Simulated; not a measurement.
# The cost of calculations on Na8Ta8O23

The system is a supercell of composition Na8Ta8O23 with a charge of +1 per cell. A relaxation of the atoms at the HSE06 level (39 atoms, 1×1×1 shifted k mesh) finished in 14 s, on one NVIDIA GB200 GPU and 8 threads of an Arm Neoverse V2. Every run below took under a minute.

Starting cell: 39 atoms, edges of 7.890 Å, angles of 90°, 12.60 Å³ per atom. Relaxation of the atoms, computed with an electronic-structure code. Further output: populations and analysis of states. Settings: plane waves to 420 eV with PAW; a 1×1×1 shifted k mesh; spin-polarised; symmetry off. HSE06 took 14 s on one NVIDIA GB200 GPU and 8 threads of an Arm Neoverse V2. Result: gap 1.85 eV, net moment 1.00 μB.

At one k point in this cell, the results of HSE06 may be off.

Starting cell: 39 atoms, edges of 7.890 Å, angles of 90°, 12.60 Å³ per atom. Its atoms' positions may differ from those above. Relaxation of the atoms, computed with an electronic-structure code. Further output: populations. Settings: plane waves to 420 eV with PAW; a 1×1×1 shifted k mesh; spin-polarised; symmetry off. PBEsol took 14 s on one NVIDIA GB200 GPU and 8 threads of an Arm Neoverse V2. Result: gap 0.81 eV, net moment 1.00 μB.

The HSE06 run was launched with `dft run in.yaml --threads 8 --pin off --max-ram 118750MiB --runs-dir r --events-out ev --progress --plain --backend cuda --devices 0, --max-vram 170GiB`.

Times are wall-clock times, each measured once on a host shared with other jobs, which makes it rough. Other jobs may have used the GPU too. The program was a development build of December 2026, and later builds may differ in speed. With spin, its times can include a search for a lower state. Gaps lie between the cell's highest filled and lowest empty level on the k mesh. The 1×1×1 mesh is coarse, and a denser one would cost more. Results belong to these settings; their convergence is not shown here.
